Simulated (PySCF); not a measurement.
NH4O at 4 levels of theory: results, times and hardware

NH4O (SMILES N[OH2+]) has 6 atoms, and is taken here with a charge of +1 and with spin multiplicity 1. A run at the CCSD(T)/ma-def2-TZVP level (94 basis functions) needed 12 s in PySCF, on 1 thread of an Intel Xeon Platinum 8488C (Sapphire Rapids).

Neighbour distances: N–O 1.48 Å, O–H 0.98 Å, N–H 1.03 Å. Single points, computed with PySCF 2.14.0 (with in-house routines). Each one ran with 1 thread of an Intel Xeon Platinum 8488C (Sapphire Rapids).

Method       Basis                        Energy (hartree)  Correlation energy (hartree)  HOMO–LUMO gap (eV)  Wall time  Notes
HF           ma-def2-TZVP (94 functions)  −131.33051        –                             16.02               0.30 s     density fitting
PBE0-D3(BJ)  def2-TZVP (86 functions)     −131.91048        –                             8.45                0.87 s     density fitting
MP2          ma-def2-TZVP (94 functions)  −131.77708        −0.44655                      –                   1.0 s      2 frozen orbitals
CCSD(T)      ma-def2-TZVP (94 functions)  −131.81135        −0.48082                      –                   12 s       2 frozen orbitals

No ratio to HF/ma-def2-TZVP is drawn for PBE0-D3(BJ)/def2-TZVP, MP2/ma-def2-TZVP or CCSD(T)/ma-def2-TZVP, since the runs differ in settings. MP2/ma-def2-TZVP gives 93 % of the correlation energy of CCSD(T)/ma-def2-TZVP.

Each time is the wall time of a single run on a host shared with other jobs, which makes it rough. Results belong to these settings; their convergence is not shown here.
